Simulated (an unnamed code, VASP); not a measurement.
# HfMoC2 at 5 levels of theory: results, times and hardware

The system is a crystal of composition HfMoC2. A relaxation of cell and atoms at the HSE06 level (4 atoms, 6×6×4 k mesh) took 2.5 min in the unnamed code, on one NVIDIA H100 GPU and 2 threads of an AMD EPYC 7R13 (Zen 3).

Starting cell: 4 atoms, space group P4/mmm, edges of 3.191, 3.191 and 4.485 Å, angles of 90°, 11.42 Å³ per atom. Relaxations of cell and atoms, run with the unnamed code. Settings: no spin polarisation.

| Method | Basis | k mesh | Relaxed volume (Å³/atom) | Gap (eV) | Wall time | Hardware |
| --- | --- | --- | --- | --- | --- | --- |
| PBE | PAW, 420 eV | 14×14×10 | 11.37 | none | 56 s | 1 thread, AMD EPYC 7R43 (Zen 3) |
| r²SCAN | PAW, 500 eV | 8×8×6 | 11.30 | none | 26 s | 2 threads, AMD EPYC 7R43 (Zen 3) |
| HSE06 | PAW, 420 eV | 6×6×4 | 11.17 | none | 2.5 min | 1 × NVIDIA H100 + 2 threads, AMD EPYC 7R13 (Zen 3) |
| PBE0 | PAW, 420 eV | 6×6×4 | 11.17 | none | 2.1 min | 1 × NVIDIA H100 + 2 threads, AMD EPYC 7R13 (Zen 3) |

No ratio to PBE is drawn for r²SCAN, HSE06 or PBE0, since the runs differ in hardware and settings.

The cell is the same as at the start above. Single points with forces and stress, computed with VASP 6.6.1. Settings: plane waves to 520 eV with PAW (C, Hf_pv, Mo_sv); a 5×5×4 k mesh; no spin polarisation. Hardware for each run: 1 MPI rank on an Intel Xeon Platinum 8259CL (Cascade Lake).

| Method | Gap (eV) | Pressure (GPa) |
| --- | --- | --- |
| PBEsol | none | −8.5 |
| r²SCAN | none | −2.9 |
| HSE06 | none | −8.3 |

r²SCAN and HSE06 include a first step with PBE.

Each step of the HSE06 (VASP) run was launched with `mpirun -np 1 vasp_std > vasp.out`.

Times are wall-clock times, each measured once on a shared host, where other jobs can slow it. Other jobs may have used the GPU too. The times of the unnamed code are those of a development build of December 2026. The results hold for the settings shown, and need not be converged.
